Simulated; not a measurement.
How long does CCSD(T) take for C3H4F2O?

C3H4F2O (SMILES O=C(F)CCF) has 10 atoms, and is taken here as neutral and with spin multiplicity 1. A run at the CCSD(T)/def2-SVP level (104 basis functions) took 12 s, on 2 threads of an Intel Xeon at 2.7 GHz.

Neighbour distances: C–F 1.34 to 1.37 Å, C–O 1.18 Å, C–C 1.49 to 1.51 Å, C–H 1.10 Å. Single points, run with an electronic-structure code. Each one ran with 2 threads of an Intel Xeon at 2.7 GHz.

Method   Basis                       Energy (hartree)  Correlation energy (hartree)  HOMO–LUMO gap (eV)  Dipole (D)  Wall time  Notes
PBE0     def2-SVPD (161 functions)   −390.96955        –                             8.56                1.19        4.8 s      also forces
MP2      def2-TZVPP (242 functions)  −391.06277        −1.21313                      –                   –           6.6 s      6 frozen orbitals
CCSD(T)  def2-SVP (104 functions)    −390.38339        −1.00732                      –                   –           12 s       6 frozen orbitals

No ratio to PBE0/def2-SVPD is drawn for MP2/def2-TZVPP or CCSD(T)/def2-SVP, since the runs differ in settings.

Another geometry was used too. Neighbour distances: C–F 1.36 to 1.37 Å, C–O 1.18 Å, C–C 1.49 to 1.52 Å, C–H 1.09 Å. Single point, run with an electronic-structure code. Settings: def2-SVP (104 functions); no search from other starts. r²SCAN-D4 took 1.7 s on 2 threads of an Intel Xeon at 2.7 GHz. Result: energy −391.15220 hartree.

The CCSD(T)/def2-SVP run was launched with:
    dft run input.yaml --threads 2 --pin off --max-ram 4350MiB --events-out events.jsonl --progress --plain --runs-dir runs

Each time is the wall time of a single run on a host shared with other jobs, which makes it rough. The times of the program are those of a development build of December 2026. Unless noted, its times include a search for a lower state from other starts. Results belong to these settings; their convergence is not shown here.
